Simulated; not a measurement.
The cost of calculations on GeHSF

GeHSF has 4 atoms, and is taken here with a charge of +1 and with spin multiplicity 2. A run at the CCSD(T)/def2-TZVPP level (135 basis functions) took 44 s, on 4 threads of an Arm Neoverse V1. Every run below took under a minute.

Neighbour distances: Ge–S 2.24 Å, Ge–F 1.76 Å, S–H 1.34 Å. Single points, run with an electronic-structure code. Settings: unrestricted. Hardware for each run: 4 threads of an Arm Neoverse V1.

Method     Basis                       Energy (hartree)  Correlation energy (hartree)  Wall time  Notes
PBE-D4     def2-TZVPP (135 functions)  −2574.83642       –                             2.3 s
r²SCAN-D4  def2-TZVPP (135 functions)  −2575.32644       –                             5.0 s
B3LYP-D4   def2-TZVPP (135 functions)  −2575.47197       –                             3.4 s
PBE0-D4    def2-TZVPP (135 functions)  −2574.90756       –                             3.4 s
ωB97M-V    def2-TZVPP (135 functions)  −2575.24208       –                             17 s
B2PLYP     def2-TZVPP (135 functions)  −2574.85749       –                             6.5 s      15 frozen orbitals
MP2        def2-QZVPP (246 functions)  −2573.68914       −0.92291                      25 s       15 frozen orbitals
CCSD(T)    def2-TZVPP (135 functions)  −2573.37708       −0.66925                      44 s       15 frozen orbitals

No ratio to PBE-D4/def2-TZVPP is drawn for the higher levels, because of different settings or searches for a lower state.

The CCSD(T)/def2-TZVPP run was launched with:
    dft run in.yaml --threads 4 --pin off --events-out ev --progress --plain --max-ram 10444MiB

Each time is the wall time of a single run on a shared host, where other jobs can slow it. The program was a development build of December 2026, and later builds may differ in speed. Unless noted, its times include a search for a lower state from other starts. Results belong to these settings; their convergence is not shown here.
